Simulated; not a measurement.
C3H3F2N: results and run times by method

C3H3F2N (SMILES FCC1=C(F)N1) has 9 atoms, and is taken here as neutral and with spin multiplicity 1. A run at the CCSD(T)/def2-TZVPP level (228 basis functions) needed 2.5 min, on 4 threads of an Arm Neoverse V2.

Neighbour distances include: C–F 1.29 to 1.39 Å, C–N 1.40 to 1.63 Å, C–C 1.27 to 1.45 Å, N–H 1.03 Å. Single points, run with an electronic-structure code. Each one ran with 4 threads of an Arm Neoverse V2.

Method     Basis                       Energy (hartree)  Correlation energy (hartree)  HOMO–LUMO gap (eV)  Dipole (D)  Wall time  Notes
PBE-D4     def2-TZVPP (228 functions)  −370.18330        –                             3.93                2.78        1.9 s      also forces
r²SCAN-D4  def2-TZVPP (228 functions)  −370.38857        –                             4.39                2.86        3.8 s      also forces
PBE0-D4    def2-TZVPP (228 functions)  −370.18182        –                             6.25                –           2.3 s
ωB97M-V    def2-TZVPP (228 functions)  −370.45658        –                             10.69               2.96        8.5 s      also forces
ωB97X-V    def2-TZVPP (228 functions)  −370.44605        –                             10.90               –           6.0 s
B2PLYP     def2-TZVPP (228 functions)  −370.31654        –                             –                   –           4.6 s      6 frozen orbitals
MP2        def2-QZVPP (432 functions)  −369.95027        −1.26822                      –                   –           17 s       6 frozen orbitals
CCSD(T)    def2-TZVPP (228 functions)  −369.90502        −1.23912                      –                   –           2.5 min    6 frozen orbitals

At the same numerical settings on the same kind of machine, r²SCAN-D4/def2-TZVPP took about 2.0 times as long as PBE-D4/def2-TZVPP, and ωB97M-V/def2-TZVPP about 4.5 times. No ratio to PBE-D4/def2-TZVPP is drawn for the other higher levels, since the runs differ in settings.

The CCSD(T)/def2-TZVPP run was launched with:
    dft run in.yaml --threads 4 --pin off --events-out ev --progress --plain --max-ram 10444MiB

Each time is the wall time of a single run on a host shared with other jobs, which makes it rough. The program was a development build of December 2026, and later builds may differ in speed. Unless noted, its times include a search for a lower state from other starts. Results belong to these settings; their convergence is not shown here.
